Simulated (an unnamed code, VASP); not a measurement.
# The cost of calculations on BaMg2Sb2

The system is a crystal of composition BaMg2Sb2. A relaxation of cell and atoms at the r²SCAN+rVV10 level (5 atoms, 6×6×6 k mesh) took 2.4 min in the unnamed code, on 2 threads of an Arm Neoverse V1.

Starting cell: 5 atoms, space group R-3m, edges of 9.580 Å, angles of 28.6°, 35.54 Å³ per atom. Relaxation of cell and atoms, run with the unnamed code. Further output: fields on a grid. Settings: plane waves to 500 eV with PAW; a 6×6×6 k mesh; no spin polarisation. r²SCAN+rVV10 took 2.4 min on 2 threads of an Arm Neoverse V1. Result: relaxed volume 36.54 Å³/atom, gap 0.96 eV.

The cell is the same as at the start above. Single point with forces and stress, computed with VASP 6.6.1. Settings: plane waves to 600 eV with PAW (Ba_sv, Mg, Sb); a 6×6×6 k mesh; no spin polarisation; PBEsol. Result: gap 0.54 eV, pressure 0.2 GPa, largest force 0.043 eV/Å.

The r²SCAN+rVV10 run was launched with `dft run input.yaml --threads 2 --pin off --max-ram 2211MiB --backend cpu --events-out ev --progress --plain --runs-dir out`.

Times are wall-clock times, each measured once on a host shared with other jobs, which makes it rough. The times of the unnamed code are those of a development build of December 2026. Gaps are read on the k mesh, which can miss the band edges. The results hold for the settings shown, and need not be converged.
